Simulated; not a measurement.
# How long does CCSD(T) take for GeH3S2?

GeH3S2 (SMILES [SH][GeH+][SH]) has 6 atoms, and is taken here with a charge of +1 and with spin multiplicity 1. A run at the CCSD(T)/def2-TZVPP level (174 basis functions) took 54 s, on 2 threads of an Arm Neoverse V1. Every run below took under a minute.

Neighbour distances: Ge–S 2.13 Å, Ge–H 1.52 Å, S–H 1.35 Å. Single points, computed with an electronic-structure code. Settings: def2-TZVPP (174 functions). Hardware for each run: 2 threads of an Arm Neoverse V1.
- PBE-D4: 2.3 s; energy −2874.32607 hartree
- r²SCAN-D4: 6.0 s; energy −2874.91402 hartree
- B3LYP-D4: 3.7 s; energy −2875.06594 hartree
- PBE0-D4: 3.8 s; energy −2874.44071 hartree, HOMO–LUMO gap 5.55 eV
- ωB97M-V: 11 s; energy −2874.80954 hartree
- CCSD(T) (19 frozen orbitals): 54 s; energy −2872.63072 hartree, correlation energy −0.64727 hartree

On like hardware and at like settings, r²SCAN-D4 took about 2.7 times as long as PBE-D4, ωB97M-V about 4.9 times and CCSD(T) about 24 times.

The CCSD(T) run was launched with `dft run in.yaml --threads 2 --pin off --events-out ev --progress --plain --max-ram 4352MiB`.

Times are wall-clock times, each measured once on a shared host, where other jobs can slow it. The times of the program are those of a development build of December 2026. Unless noted, its times include a search for a lower state from other starts. Results belong to these settings; their convergence is not shown here.
